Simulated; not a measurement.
How long does PBE0 take for Zn8Te7Cl2?

Zn8Te7Cl2 has 17 atoms, and is taken here as neutral and with spin multiplicity 3, which need not be its ground state. A run at the PBE0-D4/def2-SVP level (466 basis functions) took 32 s, on one NVIDIA H100 GPU and 2 threads of an AMD EPYC 7R13 (Zen 3). Every run below took under a minute.

Neighbour distances: Zn–Te 2.49 to 2.84 Å, Zn–Zn 2.72 to 2.96 Å, Zn–Cl 2.29 to 2.43 Å. Single points, run with an electronic-structure code. Settings: def2-SVP (466 functions); unrestricted; no search from other starts; density fitting; core potential. Each run used one NVIDIA H100 GPU and 2 threads of an AMD EPYC 7R13 (Zen 3).

Method   Energy (hartree)  Wall time  Notes
PBE-D4   −17027.55191      16 s       started from an earlier run
PBE0-D4  −17027.96604      32 s

No cost ratio is given, since the runs differ in settings.

The PBE0-D4 run was launched with:
    dft run in.yaml --threads 2 --pin off --events-out ev --progress --plain --max-ram 32768MiB --backend cuda --devices 0, --max-vram 18GiB

Times are wall-clock times, each measured once on a shared host, where other jobs can slow it. Other jobs may have used the GPU too. The times of the program are those of a development build of December 2026. The results hold for the settings shown, and need not be converged.
